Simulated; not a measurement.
# C3H8LiSi at 2 levels of theory: results, times and hardware

C3H8LiSi has 13 atoms, and is taken here with a charge of +1 and with spin multiplicity 1. A run at the r²SCAN-D4/def2-SVP level (109 basis functions) needed 4.2 s, on 2 threads of an Arm Neoverse N1. Every run below took under ten seconds.

Neighbour distances include: Si–C 1.80 Å, C–C 1.52 to 1.53 Å, Li–C 2.10 to 2.42 Å, Si–H 1.46 Å. Single points, computed with an electronic-structure code. Each run used 2 threads of an Arm Neoverse N1.
- r²SCAN-D4 (def2-SVP, 109 functions; no search from other starts): 4.2 s; energy −415.60097 hartree
- HF (STO-3G, 37 functions): 0.31 s; energy −409.63605 hartree

No ratio is drawn from the two times, since the runs differ in settings.

The r²SCAN-D4/def2-SVP run was launched with `dft run input.yaml --threads 2 --pin off --max-ram 4350MiB --events-out events.jsonl --progress --plain --runs-dir runs`.

Each time is the wall time of a single run on a host shared with other jobs, which makes it rough. The times of the program are those of a development build of December 2026. Unless noted, its times include a search for a lower state from other starts. Results belong to these settings; their convergence is not shown here.
